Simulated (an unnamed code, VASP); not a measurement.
# How long does r²SCAN take for Ti5B10?

The system is a slab of composition Ti5B10. A relaxation of the atoms at the r²SCAN level (15 atoms, 12×8×1 k mesh) took 5.9 min in the unnamed code, on 4 threads of an Arm Neoverse V1.

Starting cell: 15 atoms, edges of 3.211, 5.249 and 20.061 Å, angles of 90°. Relaxation of the atoms, computed with the unnamed code. Further output: fields on a grid. Settings: plane waves to 500 eV with PAW (an earlier set); a 12×8×1 k mesh; no spin polarisation. r²SCAN took 5.9 min on 4 threads of an Arm Neoverse V1. Result: no gap.

Another structure of this composition, at the start: 15 atoms, edges of 3.216, 5.257 and 20.071 Å, angles of 90°. Relaxation of the atoms, run with VASP 6.6.1. Settings: plane waves to 450 eV with PAW (B, Ti_sv); a 12×8×1 k mesh; no spin polarisation; PBE. Result: no gap.

The r²SCAN run was launched with `dft run input.yaml --threads 4 --pin off --max-ram 12288MiB --backend cpu --events-out ev --progress --plain --runs-dir out`.

Times are wall-clock times, each measured once on a host shared with other jobs, which makes it rough. The times of the unnamed code are those of a development build of December 2026. The results hold for the settings shown, and need not be converged.
